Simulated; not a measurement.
# Timings for C12H14Mn: PBE, PBE0 and more

C12H14Mn has 27 atoms, and is taken here with a charge of +2 and with spin multiplicity 4, which need not be its ground state. A run at the PBE0-D4/def2-TZVP level (501 basis functions) took 12 s, on one NVIDIA H100 GPU and 2 threads of an AMD EPYC 7R13 (Zen 3). Every run below took under a minute.

Neighbour distances: Mn–C 2.08 to 2.21 Å, C–C 1.44 to 1.49 Å, C–H 1.10 to 1.11 Å. Single points, run with an electronic-structure code. Settings: def2-TZVP (501 functions); unrestricted; no search from other starts; density fitting. Each run used one NVIDIA H100 GPU and 2 threads of an AMD EPYC 7R13 (Zen 3).
- PBE-D4 (started from an earlier run): 8.0 s; energy −1615.45889 hartree
- r²SCAN-D4 (started from an earlier run): 7.5 s; energy −1615.99711 hartree
- PBE0-D4: 12 s; energy −1615.50570 hartree

No ratio to PBE-D4 is drawn for r²SCAN-D4 or PBE0-D4, because of different settings or a start from an earlier run. ⟨S²⟩ of the unrestricted determinant reaches 3.99, against 3.75 for a pure spin state.

The PBE0-D4 run was launched with `dft run in.yaml --threads 2 --pin off --events-out ev --progress --plain --max-ram 32768MiB --backend cuda --devices 0, --max-vram 18GiB`.

Times are wall-clock times, each measured once on a shared host, where other jobs can slow it. Other jobs may have used the GPU too. The times of the program are those of a development build of December 2026. The results hold for the settings shown, and need not be converged.
